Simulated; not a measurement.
# Zr8O15: results and run times by method

The system is a supercell of composition Zr8O15 with a charge of +2 per cell. A run at the HSE06 level (23 atoms, 1×1×1 shifted k mesh) finished in 36 s, on one NVIDIA H100 GPU and 2 threads of an AMD EPYC 7R13 (Zen 3), building on an earlier run.

Cell: 23 atoms, edges of 7.357 Å, angles of 121°, 121° and 88.2°, 12.05 Å³ per atom. Single points with forces, run with an electronic-structure code. Settings: a 1×1×1 shifted k mesh; no spin polarisation. Hardware for each run: one NVIDIA H100 GPU and 2 threads of an AMD EPYC 7R13 (Zen 3).

| Method | Basis | Gap (eV) | Largest force (eV/Å) | Wall time | Notes |
| --- | --- | --- | --- | --- | --- |
| PBE | PAW, 550 eV | 3.64 | 0.013 | 7.6 s |  |
| r²SCAN | PAW, 500 eV | 4.06 | 0.074 | 28 s |  |
| HSE06 | PAW, 420 eV | 5.14 | 0.228 | 36 s | started from an earlier run; also populations and analysis of states |

No ratio to PBE is drawn for r²SCAN or HSE06, since the runs differ in settings.

Times are wall-clock times, each measured once on a host shared with other jobs, which makes it rough. Other jobs may have used the GPU too. The times of the program are those of a development build of December 2026. Gaps lie between the cell's highest filled and lowest empty level on the k mesh. The 1×1×1 mesh is coarse, and a denser one would cost more. Results belong to these settings; their convergence is not shown here.
